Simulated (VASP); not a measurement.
What PBE and r²SCAN cost for CsAmBr3

The system is a crystal of composition CsAmBr3. A run at the r²SCAN level (5 atoms, 6×6×6 k mesh) needed 19 min in VASP, with 4 MPI ranks on an AMD EPYC 7R13 (Zen 3).

Cell: 5 atoms, space group Pm-3m, edges of 5.970 Å, angles of 90°, 42.56 Å³ per atom. Single points with populations, computed with VASP 6.6.1. Settings: spin-polarised.

Method  Basis                        k mesh         Gap (eV)  Pressure (GPa)  Net moment (μB)  Wall time  Hardware                                                 Notes
PBE     PAW (Am, Br, Cs_sv), 500 eV  6×6×6 shifted  0.44      −0.3            7.00             2.6 min    1 MPI rank, Intel Xeon Platinum 8488C (Sapphire Rapids)
r²SCAN  PAW (Am, Br, Cs_sv), 800 eV  6×6×6          0.57      −0.6            7.00             19 min     4 MPI ranks, AMD EPYC 7R13 (Zen 3)                       also fields on a grid

No ratio is drawn from the two times, since the runs differ in hardware and settings. The time of r²SCAN includes a first step with PBE, which took 4.9 min. A busy host probably lengthened the run of r²SCAN.

Each step of the r²SCAN run was launched with:
    mpirun -np 4 vasp_std > vasp.out

Times are wall-clock times, each measured once on a host shared with other jobs, which makes it rough. Gaps are read on the k mesh, which can miss the band edges. Some runs may not have reached the lowest state. The results hold for the settings shown, and need not be converged.
